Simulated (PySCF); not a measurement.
# The cost of calculations on C7H15P

C7H15P (SMILES CC1CCPC(C)C1) has 23 atoms, and is taken here as neutral and with spin multiplicity 1. An NMR calculation at the PBE0/pcSseg-1 level (218 basis functions) needed 40 s in PySCF, on 1 thread of an Arm Neoverse V1. Every run below took under a minute.

Neighbour distances: C–P 1.86 to 1.87 Å, C–C 1.52 to 1.53 Å, P–H 1.43 Å, C–H 1.10 to 1.11 Å. NMR calculations, run with PySCF 2.14.0 (with in-house routines). Settings: pcSseg-1 (218 functions); density fitting. Each one ran with 1 thread of an Arm Neoverse V1.
- B97-2: 37 s; mean C shielding 154.6 ppm, mean H shielding 29.97 ppm, HOMO–LUMO gap 7.35 eV
- PBE0 (continuum solvent, water): 40 s; mean C shielding 156.2 ppm, mean H shielding 29.80 ppm, HOMO–LUMO gap 7.80 eV

No ratio is drawn from the two times, since the runs differ in settings.

Each time is the wall time of a single run on a shared host, where other jobs can slow it. The results hold for the settings shown, and need not be converged.
